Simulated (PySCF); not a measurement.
# C2H9BO3Si at 2 levels of theory: results, times and hardware

C2H9BO3Si (SMILES COB(OC)[SiH2]O) has 16 atoms, and is taken here as neutral and with spin multiplicity 1. A TDDFT calculation at the PBE0/def2-SVPD level (225 basis functions) finished in 37 s in PySCF, on 1 thread of an Arm Neoverse V2. Every run below took under a minute.

Neighbour distances include: Si–O 1.64 Å, B–Si 1.98 Å, C–O 1.40 Å, B–O 1.35 to 1.36 Å. TDDFT calculations with polarisability, run with PySCF 2.14.0 (with in-house routines). Settings: def2-SVPD (225 functions); density fitting. Each run used 1 thread of an Arm Neoverse V2.

| Method | Lowest singlet excitation (eV) | HOMO–LUMO gap (eV) | Wall time | Notes |
| --- | --- | --- | --- | --- |
| BP86 | 5.20 | 5.00 | 36 s | 3 singlets |
| PBE0 | 5.76 | 7.17 | 37 s | 6 singlets and 2 triplets |

No ratio is drawn from the two times, since the runs differ in settings.

Times are wall-clock times, each measured once on a shared host, where other jobs can slow it. The results hold for the settings shown, and need not be converged.
